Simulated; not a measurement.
# The cost of calculations on C2H7CdN

C2H7CdN (SMILES C[CH2][Cd][NH2]) has 11 atoms, and is taken here as neutral and with spin multiplicity 1. A run at the CCSD(T)/def2-TZVPP level (247 basis functions) took 3.2 min, on 4 threads of an Intel Xeon Platinum 8259CL (Cascade Lake). Every run below took under five minutes.

Neighbour distances include: Cd–N 2.02 Å, Cd–C 2.11 Å, C–C 1.52 Å, N–H 1.01 Å. Single points, computed with an electronic-structure code. Settings: core potential. Each run used 4 threads of an Intel Xeon Platinum 8259CL (Cascade Lake).

| Method | Basis | Energy (hartree) | Correlation energy (hartree) | HOMO–LUMO gap (eV) | Dipole (D) | Wall time | Notes |
| --- | --- | --- | --- | --- | --- | --- | --- |
| LDA | def2-TZVPP (247 functions) | −301.47207 | – | 4.18 | – | 1.8 s |  |
| revPBE-D4 | def2-TZVPP (247 functions) | −303.01556 | – | 4.16 | – | 2.3 s |  |
| B97M-V | def2-TZVPP (247 functions) | −302.96699 | – | 4.43 | – | 9.5 s |  |
| r²SCAN-D4 | def2-TZVPP (247 functions) | −302.95978 | – | 4.72 | 1.25 | 5.0 s | also forces |
| HF | def2-SVP (108 functions) | −300.95220 | – | – | 1.42 | 3.2 s | also forces |
| HSE06-D4 | def2-TZVPP (247 functions) | −302.80649 | – | 5.42 | – | 3.9 s |  |
| LC-ωPBE | def2-TZVPP (247 functions) | −302.92332 | – | 10.86 | – | 3.4 s |  |
| PBE0-D4 | def2-TZVPP (247 functions) | −302.81600 | – | 6.19 | – | 3.4 s |  |
| PBE-QIDH | def2-TZVPP (247 functions) | −302.74804 | – | – | – | 7.5 s | 3 frozen orbitals |
| MP2 | def2-QZVPP (469 functions) | −302.59039 | −1.43246 | – | – | 20 s | 3 frozen orbitals |
| RPA@PBE | def2-TZVPP (247 functions) | −303.01964 | −1.92318 | – | – | 4.7 s | 3 frozen orbitals |
| CCSD(T) | def2-TZVPP (247 functions) | −302.49849 | −1.35070 | – | – | 3.2 min | 3 frozen orbitals |

With matching settings and hardware, PBE-QIDH/def2-TZVPP took about 4.3 times as long as LDA/def2-TZVPP, RPA@PBE/def2-TZVPP about 2.7 times and CCSD(T)/def2-TZVPP about 110 times. No ratio to LDA/def2-TZVPP is drawn for r²SCAN-D4/def2-TZVPP or MP2/def2-QZVPP, since the runs differ in settings.

The CCSD(T)/def2-TZVPP run was launched with `dft run in.yaml --threads 4 --pin off --events-out ev --progress --plain --max-ram 10444MiB`.

Each time is the wall time of a single run on a shared host, where other jobs can slow it. The program was a development build of December 2026, and later builds may differ in speed. Unless noted, its times include a search for a lower state from other starts. Results belong to these settings; their convergence is not shown here.
